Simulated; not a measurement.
# How long does r²SCAN take for Sn2SiH3?

Sn2SiH3 (SMILES [SiH]=[SnH][SnH]) has 6 atoms, and is taken here as neutral and with spin multiplicity 2. A run at the r²SCAN-D4/def2-SVP level (85 basis functions) needed 8.4 s, on 1 thread of an Intel Xeon Platinum 8259CL (Cascade Lake).

Neighbour distances: Sn–Sn 2.87 Å, Sn–Si 2.54 Å, Sn–H 1.82 to 1.86 Å, Si–H 1.49 Å. Single points, run with an electronic-structure code. Settings: unrestricted. Hardware for each run: 1 thread of an Intel Xeon Platinum 8259CL (Cascade Lake).

| Method | Basis | Energy (hartree) | Wall time | Notes |
| --- | --- | --- | --- | --- |
| r²SCAN-D4 | def2-SVP (85 functions) | −719.83056 | 8.4 s | no search from other starts; core potential |
| HF | STO-3G (66 functions) | −12213.78340 | 42 s |  |

No cost ratio is given, since the runs differ in settings. ⟨S²⟩ of the unrestricted determinant reaches 1.38, against 0.75 for a pure spin state.

The r²SCAN-D4/def2-SVP run was launched with `dft run input.yaml --threads 1 --pin off --max-ram 2610MiB --events-out events.jsonl --progress --plain --runs-dir runs`.

Each time is the wall time of a single run on a shared host, where other jobs can slow it. The program was a development build of December 2026, and later builds may differ in speed. Unless noted, its times include a search for a lower state from other starts. The results hold for the settings shown, and need not be converged.
